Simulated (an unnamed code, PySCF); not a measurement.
# C5H5Br: results and run times by method

C5H5Br (SMILES BrC1C=CC=C1) has 11 atoms, and is taken here as neutral and with spin multiplicity 1. A run at the CCSD(T)/def2-SVP level (127 basis functions) needed 58 s in the unnamed code, on 2 threads of an AMD EPYC (Zen 3).

Neighbour distances: C–Br 1.98 Å, C–C 1.35 to 1.50 Å, C–H 1.09 to 1.10 Å. Single points, run with the unnamed code. Each run used 2 threads of an AMD EPYC (Zen 3).
- MP2 (def2-TZVPP, 273 functions; 14 frozen orbitals): 29 s; energy −2765.76579 hartree, correlation energy −1.07271 hartree
- CCSD(T) (def2-SVP, 127 functions; 14 frozen orbitals): 58 s; energy −2765.12788 hartree, correlation energy −0.96227 hartree

No ratio is drawn from the two times, since the runs differ in settings.

Another geometry was used too. Neighbour distances: C–Br 1.97 Å, C–C 1.34 to 1.49 Å, C–H 1.07 to 1.09 Å. TDDFT calculation with polarisability and fields on a grid, computed with PySCF 2.14.0 (with in-house routines). Settings: def2-SVPD (181 functions); density fitting; PBE0 (6 singlets and 2 triplets). Result: lowest singlet excitation 3.87 eV, HOMO–LUMO gap 4.93 eV.

Neighbour distances: C–Br 1.97 Å, C–C 1.34 to 1.49 Å, C–H 1.07 to 1.09 Å. Single point, run with the unnamed code. Settings: def2-SVP (127 functions); no search from other starts. r²SCAN-D4 took 1.8 s on 2 threads of an Intel Xeon Platinum 8375C (Ice Lake). Result: energy −2767.07536 hartree.

The CCSD(T)/def2-SVP run was launched with `dft run input.yaml --threads 2 --pin off --max-ram 5220MiB --events-out events.jsonl --progress --plain --runs-dir runs`.

Times are wall-clock times, each measured once on a shared host, where other jobs can slow it. The unnamed code was a development build of December 2026, and later builds may differ in speed. Unless noted, its times include a search for a lower state from other starts. Results belong to these settings; their convergence is not shown here.
